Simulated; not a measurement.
# CaAl35N35 at 3 levels of theory: results, times and hardware

The system is a supercell of composition CaAl35N35 with a charge of +1 per cell. A run at the HSE06 level (71 atoms, 1×1×1 shifted k mesh) finished in 4.0 min, on 8 threads of an Arm Neoverse V1, building on an earlier run. Every run below took under five minutes.

Cell: 71 atoms, edges of 9.389, 9.389 and 10.035 Å, angles of 90°, 90° and 120°, 10.79 Å³ per atom. Single points with forces, run with an electronic-structure code. Settings: a 1×1×1 shifted k mesh; spin-polarised; total moment held. Hardware for each run: 8 threads of an Arm Neoverse V1.

| Method | Basis | Gap (eV) | Largest force (eV/Å) | Net moment (μB) | Wall time | Notes |
| --- | --- | --- | --- | --- | --- | --- |
| PBE | PAW (an earlier set), 420 eV | 1.16 | 0.023 | 1.00 | 8.1 s | started from an earlier run |
| r²SCAN | PAW (an earlier set), 500 eV | 1.69 | 0.184 | 1.00 | 33 s |  |
| HSE06 | PAW (an earlier set), 420 eV | 2.09 | 0.298 | 1.00 | 4.0 min | started from an earlier run; also populations, field gradients and analysis of states |

No ratio to PBE is drawn for r²SCAN or HSE06, since the runs differ in settings. From PBE to HSE06 the gap goes from 1.16 to 2.09 eV.

The HSE06 run was launched with `dft run input.yaml --threads 8 --pin off --max-ram 19783MiB --backend cpu --events-out ev --progress --plain --runs-dir out`.

Times are wall-clock times, each measured once on a shared host, where other jobs can slow it. The times of the program are those of a development build of December 2026. With spin, its times can include a search for a lower state. Gaps lie between the cell's highest filled and lowest empty level on the k mesh. The 1×1×1 mesh is coarse, and a denser one would cost more. The results hold for the settings shown, and need not be converged.
